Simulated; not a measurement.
# C4H8F8Si4 at 2 levels of theory: results, times and hardware

C4H8F8Si4 has 24 atoms, and is taken here with a charge of −1 and with spin multiplicity 2. A run at the PBE0-DH/aug-cc-pVDZ level (456 basis functions) took 34 s, on one NVIDIA H100 GPU and 2 threads of an AMD EPYC 7R13 (Zen 3). Every run below took under a minute.

Neighbour distances: Si–F 1.62 to 1.63 Å, Si–C 1.85 to 1.86 Å, C–H 1.10 to 1.11 Å. Single point, run with an electronic-structure code. Settings: aug-cc-pVDZ (456 functions); unrestricted; density fitting. PBE0-DH (32 frozen orbitals) took 34 s on one NVIDIA H100 GPU and 2 threads of an AMD EPYC 7R13 (Zen 3). Result: energy −2113.10569 hartree.

Another geometry was used too. Neighbour distances: Si–F 1.58 to 1.70 Å, Si–C 1.74 to 1.94 Å, C–H 1.04 to 1.16 Å. The geometry need not be a minimum. Single point with forces, run with an electronic-structure code. Settings: x2c-TZVPPall (652 functions); unrestricted; density fitting; scalar-relativistic. ωB97X took 25 s on one NVIDIA H100 GPU and 2 threads of an AMD EPYC 7R13 (Zen 3). Result: energy −2118.02791 hartree.

The PBE0-DH/aug-cc-pVDZ run was launched with `dft run in.yaml --threads 2 --pin off --events-out ev --progress --plain --max-ram 32768MiB --backend cuda --devices 0, --max-vram 18GiB`.

Times are wall-clock times, each measured once on a host shared with other jobs, which makes it rough. Other jobs may have used the GPU too. The program was a development build of December 2026, and later builds may differ in speed. Unless noted, its times include a search for a lower state from other starts. Results belong to these settings; their convergence is not shown here.
